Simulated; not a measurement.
# What LDA and CCSD(T) cost for C4H2Cl2Si

C4H2Cl2Si (SMILES C#C[Si](Cl)(Cl)C#C) has 9 atoms, and is taken here as neutral and with spin multiplicity 1. A run at the CCSD(T)/def2-TZVPP level (278 basis functions) finished in 5.1 min, on 4 threads of an Arm Neoverse V1. Every run below took under ten minutes.

Neighbour distances: Si–Cl 2.03 Å, Si–C 1.80 Å, C–C 1.20 Å, C–H 1.07 Å. Single points, computed with an electronic-structure code. Hardware for each run: 4 threads of an Arm Neoverse V1.

| Method | Basis | Energy (hartree) | Correlation energy (hartree) | HOMO–LUMO gap (eV) | Dipole (D) | Wall time | Notes |
| --- | --- | --- | --- | --- | --- | --- | --- |
| LDA | def2-TZVPP (278 functions) | −1358.05777 | – | 5.24 | – | 1.7 s |  |
| BLYP-D4 | def2-TZVPP (278 functions) | −1363.57547 | – | 5.30 | – | 2.9 s |  |
| B97M-V | def2-TZVPP (278 functions) | −1363.30797 | – | 5.83 | – | 14 s |  |
| r²SCAN-D4 | def2-TZVPP (278 functions) | −1363.43383 | – | 5.76 | 2.12 | 6.5 s | also forces |
| HSE06-D4 | def2-TZVPP (278 functions) | −1362.96928 | – | 6.65 | – | 6.0 s |  |
| PBE0-D4 | def2-TZVPP (278 functions) | −1363.00003 | – | 7.43 | – | 5.5 s |  |
| r²SCAN0-D4 | def2-TZVPP (278 functions) | −1363.40173 | – | 7.72 | – | 8.5 s |  |
| PBE-QIDH | def2-TZVPP (278 functions) | −1362.71643 | – | – | – | 9.0 s | 19 frozen orbitals |
| MP2 | def2-QZVPP (498 functions) | −1361.87770 | −1.16486 | – | – | 31 s | 19 frozen orbitals |
| RPA@PBE | def2-TZVPP (278 functions) | −1362.32486 | −1.72507 | – | – | 6.5 s | 19 frozen orbitals |
| CCSD(T) | def2-TZVPP (278 functions) | −1361.85208 | −1.17942 | – | – | 5.1 min | 19 frozen orbitals |

With matching settings and hardware, PBE-QIDH/def2-TZVPP took about 5.3 times as long as LDA/def2-TZVPP, RPA@PBE/def2-TZVPP about 3.8 times and CCSD(T)/def2-TZVPP about 180 times. No ratio to LDA/def2-TZVPP is drawn for r²SCAN-D4/def2-TZVPP or MP2/def2-QZVPP, since the runs differ in settings.

The CCSD(T)/def2-TZVPP run was launched with `dft run in.yaml --threads 4 --pin off --events-out ev --progress --plain --max-ram 10444MiB`.

Each time is the wall time of a single run on a shared host, where other jobs can slow it. The times of the program are those of a development build of December 2026. Unless noted, its times include a search for a lower state from other starts. Results belong to these settings; their convergence is not shown here.
